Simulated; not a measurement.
# How long does PBE0 take for C3H3O?

C3H3O has 7 atoms, and is taken here with a charge of +1 and with spin multiplicity 1. A geometry optimisation at the PBE0-D4/def2-TZVP level (142 basis functions) took 48 s, on 2 threads of an Arm Neoverse V1. Every run below took under a minute.

Neighbour distances at the start: C–O 1.24 Å, C–C 1.30 to 1.41 Å, C–H 1.11 Å. Geometry optimisation, computed with an electronic-structure code. Settings: def2-TZVP (142 functions). PBE0-D4 took 48 s on 2 threads of an Arm Neoverse V1. Result: energy −190.76384 hartree.

Neighbour distances at the start: C–O 1.12 Å, C–C 1.34 to 1.39 Å, C–H 1.06 to 1.09 Å. Geometry optimisation, run with an electronic-structure code. Settings: def2-SVP (71 functions). PBE-D4 took 5.5 s on 2 threads of an Intel Xeon 6975P-C (Granite Rapids). Result: energy −190.64410 hartree.

The PBE0-D4/def2-TZVP run was launched with `dft run in.yaml --threads 2 --pin off --events-out ev --progress --plain --max-ram 4352MiB`.

Times are wall-clock times, each measured once on a shared host, where other jobs can slow it. The program was a development build of December 2026, and later builds may differ in speed. Unless noted, its times include a search for a lower state from other starts. Results belong to these settings; their convergence is not shown here.
